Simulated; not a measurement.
# Timings for C2H6BN: PBE, CCSD(T) and more

C2H6BN has 10 atoms, and is taken here with a charge of +1 and with spin multiplicity 2. A run at the CCSD(T)/def2-TZVPP level (208 basis functions) finished in 1.8 min, on 4 threads of an AMD EPYC 7R43 (Zen 3).

Neighbour distances include: C–N 1.39 Å, B–N 1.39 Å, C–C 1.33 Å, N–H 1.01 Å. Single points, computed with an electronic-structure code. Settings: unrestricted. Each run used 4 threads of an AMD EPYC 7R43 (Zen 3).

| Method | Basis | Energy (hartree) | Correlation energy (hartree) | Wall time | Notes |
| --- | --- | --- | --- | --- | --- |
| PBE-D4 | def2-TZVPP (208 functions) | −158.94063 | – | 2.3 s |  |
| r²SCAN-D4 | def2-TZVPP (208 functions) | −159.06278 | – | 4.0 s |  |
| B3LYP-D4 | def2-TZVPP (208 functions) | −159.18218 | – | 2.3 s |  |
| PBE0-D4 | def2-TZVPP (208 functions) | −158.96310 | – | 2.2 s |  |
| ωB97M-V | def2-TZVPP (208 functions) | −159.07863 | – | 6.0 s |  |
| B2PLYP | def2-TZVPP (208 functions) | −159.01591 | – | 7.5 s | 4 frozen orbitals |
| MP2 | def2-QZVPP (408 functions) | −158.78033 | −0.62136 | 19 s | 4 frozen orbitals |
| CCSD(T) | def2-TZVPP (208 functions) | −158.80139 | −0.64997 | 1.8 min | 4 frozen orbitals |

No ratio to PBE-D4/def2-TZVPP is drawn for the higher levels, because of different settings or searches for a lower state.

The CCSD(T)/def2-TZVPP run was launched with `dft run in.yaml --threads 4 --pin off --events-out ev --progress --plain --max-ram 10444MiB`.

Times are wall-clock times, each measured once on a shared host, where other jobs can slow it. The program was a development build of December 2026, and later builds may differ in speed. Unless noted, its times include a search for a lower state from other starts. Results belong to these settings; their convergence is not shown here.
